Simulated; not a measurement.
# How long does B3LYP take for GaH4O3Cl?

GaH4O3Cl has 9 atoms, and is taken here as neutral and with spin multiplicity 1. A geometry optimisation at the B3LYP/def2-SVP level (112 basis functions) finished in 36 s, on 2 threads of an Arm Neoverse V2. Every run below took under a minute.

Neighbour distances at the start: Ga–Cl 2.22 Å, Ga–O 1.77 to 1.78 Å, O–H 0.97 Å. No bond of normal length joins GaH2O2Cl and H2O, which come within 2.63 Å. Geometry optimisation, run with an electronic-structure code. Settings: def2-SVP (112 functions). B3LYP took 36 s on 2 threads of an Arm Neoverse V2. Result: energy −2612.76416 hartree, dipole 2.20 D.

Neighbour distances at the start: Ga–Cl 2.23 Å, Ga–O 1.78 to 1.79 Å, O–H 0.98 to 0.99 Å. No bond of normal length joins GaH2O2Cl and H2O, which come within 2.57 Å. Geometry optimisation, run with an electronic-structure code. Settings: def2-SVP (112 functions). PBE-D4 took 14 s on 4 threads of an Arm Neoverse V2. Result: energy −2611.98820 hartree, dipole 2.29 D.

The B3LYP run was launched with `dft run input.yaml --threads 2 --pin off --max-ram 3072MiB --backend cpu --events-out ev --progress --plain --runs-dir out`.

Times are wall-clock times, each measured once on a host shared with other jobs, which makes it rough. The program was a development build of December 2026, and later builds may differ in speed. Unless noted, its times include a search for a lower state from other starts. The results hold for the settings shown, and need not be converged.
